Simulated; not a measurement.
Timings for C9H18O2: SVWN5 and ωB97

C9H18O2 has 29 atoms, and is taken here with a charge of −1 and with spin multiplicity 2. A run at the ωB97/cc-pVDZ level (244 basis functions) finished in 48 s, on 4 threads of an AMD EPYC 7R13 (Zen 3).

Neighbour distances: C–O 1.20 to 1.43 Å, C–C 1.50 to 1.52 Å, C–H 1.09 to 1.10 Å. Single point with forces, run with an electronic-structure code. Settings: pcseg-2 (582 functions); unrestricted. SVWN5 took 9.5 s on one NVIDIA H100 GPU and 4 threads of an AMD EPYC 7R13 (Zen 3). Result: energy −500.04252 hartree.

Another geometry was used too. Neighbour distances: C–O 0.85 to 1.54 Å, C–C 1.24 to 1.77 Å, C–H 0.67 to 1.33 Å. No bond of normal length joins C9H15O2, H, H and H, which come within 1.42 Å. The geometry need not be a minimum. Single point, computed with an electronic-structure code. Settings: cc-pVDZ (244 functions); unrestricted. ωB97 took 48 s on 4 threads of an AMD EPYC 7R13 (Zen 3). Result: energy −502.37532 hartree.

The ωB97/cc-pVDZ run was launched with:
    dft run in.yaml --threads 4 --pin off --events-out ev --progress --plain --max-ram 41984MiB --backend cpu

Each time is the wall time of a single run on a host shared with other jobs, which makes it rough. Other jobs may have used the GPU too. The program was a development build of December 2026, and later builds may differ in speed. Unless noted, its times include a search for a lower state from other starts. Results belong to these settings; their convergence is not shown here.
